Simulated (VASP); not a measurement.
# What RPBE and r²SCAN cost for Mg3Sc2Ni2

The system is a crystal of composition Mg3Sc2Ni2. A relaxation of cell and atoms at the r²SCAN level (7 atoms, 5×5×5 k mesh) needed 2.5 h in VASP, with 1 MPI rank on an AMD EPYC (Zen 5).

Starting cell: 7 atoms, space group Cmmm, edges of 3.781, 10.249 and 3.476 Å, angles of 90°, 90° and 79.4°, 18.91 Å³ per atom. Relaxation of cell and atoms, run with VASP 6.6.1. Settings: plane waves to 660 eV with PAW (Mg, Ni, Sc_sv); a 5×5×5 k mesh; no spin polarisation. r²SCAN took 2.5 h with 1 MPI rank on an AMD EPYC (Zen 5). Result: relaxed volume 19.20 Å³/atom, no gap.

The time of r²SCAN includes a first relaxation with PBE, which took 70 min.

Another cell: 7 atoms, space group Cmmm, edges of 3.674, 11.115 and 3.502 Å, angles of 90°, 90° and 80.5°, 20.15 Å³ per atom. Single point with forces and stress, computed with VASP 6.6.1. Settings: plane waves to 600 eV with PAW (Mg, Ni, Sc_sv); a 5×5×5 k mesh; no spin polarisation. RPBE took 2.1 min with 1 MPI rank on an Intel Xeon. Result: no gap, pressure 0.0 GPa, largest force 0.022 eV/Å.

Each step of the r²SCAN run was launched with `mpirun -np 1 vasp_std > vasp.out`.

Each time is the wall time of a single run on a shared host, where other jobs can slow it. Results belong to these settings; their convergence is not shown here.
